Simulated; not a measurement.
How long does r²SCAN take for W16F?

The system is a supercell of composition W16F. A run at the r²SCAN level (17 atoms, 3×3×3 k mesh) took 11 s, on 8 threads of an Intel Xeon Platinum 8488C (Sapphire Rapids). Every run below took under a minute.

Cell: 17 atoms, edges of 6.368 Å, angles of 90°, 15.19 Å³ per atom. Single points with forces, run with an electronic-structure code. Settings: a 3×3×3 k mesh; no spin polarisation. Hardware for each run: 8 threads of an Intel Xeon Platinum 8488C (Sapphire Rapids).

Method  Basis                         Gap (eV)  Largest force (eV/Å)  Wall time
LDA     PAW (an earlier set), 420 eV  none      0.080                 7.4 s
PBEsol  PAW (an earlier set), 420 eV  none      0.042                 6.8 s
r²SCAN  PAW (an earlier set), 500 eV  none      0.241                 11 s

No ratio to LDA is drawn for r²SCAN, since the runs differ in settings.

The r²SCAN run was launched with:
    dft run input.yaml --threads 8 --pin off --max-ram 18841MiB --backend cpu --events-out ev --progress --plain --runs-dir out

Times are wall-clock times, each measured once on a host shared with other jobs, which makes it rough. The times of the program are those of a development build of December 2026. Results belong to these settings; their convergence is not shown here.
